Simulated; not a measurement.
# What PBE and RPA@PBE cost for C6H14Zn

C6H14Zn has 21 atoms, and is taken here as neutral and with spin multiplicity 1. A run at the RPA@PBE/def2-TZVP level (318 basis functions) needed 15 s, on 4 threads of an Arm Neoverse V2, building on an earlier run. Every run below took under a minute.

Neighbour distances: Zn–C 1.96 Å, C–C 1.53 Å, C–H 1.10 to 1.11 Å. Single points, computed with an electronic-structure code. Settings: def2-TZVP (318 functions); no search from other starts; started from an earlier run. Each run used 4 threads of an Arm Neoverse V2.

| Method | Energy (hartree) | Correlation energy (hartree) | HOMO–LUMO gap (eV) | Wall time | Notes |
| --- | --- | --- | --- | --- | --- |
| PBE-D4 | −2015.92954 | – | 4.26 | 6.0 s | also forces |
| r²SCAN-D4 | −2016.36097 | – | 4.76 | 10 s |  |
| B3LYP-D4 | −2016.61445 | – | 5.60 | 8.5 s |  |
| PBE0-D4 | −2015.98997 | – | 6.05 | 14 s |  |
| r²SCANh-D4 | −2016.33703 | – | 5.40 | 14 s |  |
| MP2 | −2014.66886 | −1.46755 | – | 10 s | 15 frozen orbitals |
| RPA@PBE | −2015.39251 | −2.28447 | – | 15 s | 15 frozen orbitals |

No ratio to PBE-D4 is drawn for the higher levels, since the runs differ in settings.

The RPA@PBE run was launched with `dft run in.yaml --threads 4 --pin off --events-out ev --progress --plain --max-ram 4787MiB`.

Each time is the wall time of a single run on a host shared with other jobs, which makes it rough. The times of the program are those of a development build of December 2026. Results belong to these settings; their convergence is not shown here.
